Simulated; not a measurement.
# AlSi2H4Cl at 2 levels of theory: results, times and hardware

AlSi2H4Cl has 8 atoms, and is taken here as neutral and with spin multiplicity 1. A run at the r²SCAN-D4/def2-SVP level (92 basis functions) needed 7.2 s, on 1 thread of an AMD EPYC (Zen 3). Every run below took under ten seconds.

Neighbour distances include: Si–Cl 2.46 Å, Al–Cl 2.17 Å, Si–Si 2.38 Å, Al–Si 2.49 Å. Single points, computed with an electronic-structure code. Each one ran with 1 thread of an AMD EPYC (Zen 3).

| Method | Basis | Energy (hartree) | HOMO–LUMO gap (eV) | Wall time | Notes |
| --- | --- | --- | --- | --- | --- |
| r²SCAN-D4 | def2-SVP (92 functions) | −1283.46940 | 0.98 | 7.2 s | no search from other starts |
| HF | STO-3G (40 functions) | −1267.12661 | – | 0.98 s |  |

No ratio is drawn from the two times, since the runs differ in settings.

The r²SCAN-D4/def2-SVP run was launched with `dft run input.yaml --threads 1 --pin off --max-ram 2610MiB --events-out events.jsonl --progress --plain --runs-dir runs`.

Times are wall-clock times, each measured once on a shared host, where other jobs can slow it. The times of the program are those of a development build of December 2026. Unless noted, its times include a search for a lower state from other starts. Results belong to these settings; their convergence is not shown here.
